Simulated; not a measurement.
# What PBE and r²SCAN cost for BaHg3

The system is a crystal of composition BaHg3. A relaxation of cell and atoms at the r²SCAN level (8 atoms, 6×6×8 k mesh) took 4.1 min, on 1 thread of an Arm Neoverse V2. Every run below took under five minutes.

Starting cell: 8 atoms, space group P6_3/mmc, edges of 7.385, 7.385 and 5.205 Å, angles of 90°, 90° and 120°, 30.73 Å³ per atom. Relaxations of cell and atoms, run with an electronic-structure code. Settings: a 6×6×8 k mesh; no spin polarisation. Each one ran with 1 thread of an Arm Neoverse V2.

| Method | Basis | Relaxed volume (Å³/atom) | Gap (eV) | Wall time |
| --- | --- | --- | --- | --- |
| PBE-D3(BJ) | PAW, 420 eV | 29.51 | none | 3.5 min |
| r²SCAN | PAW, 500 eV | 30.45 | none | 4.1 min |

No cost ratio is given, since the runs differ in settings.

The r²SCAN run was launched with `dft run input.yaml --threads 1 --pin off --max-ram 2560MiB --backend cpu --events-out ev --progress --plain --runs-dir out`.

Times are wall-clock times, each measured once on a host shared with other jobs, which makes it rough. The program was a development build of December 2026, and later builds may differ in speed. The results hold for the settings shown, and need not be converged.
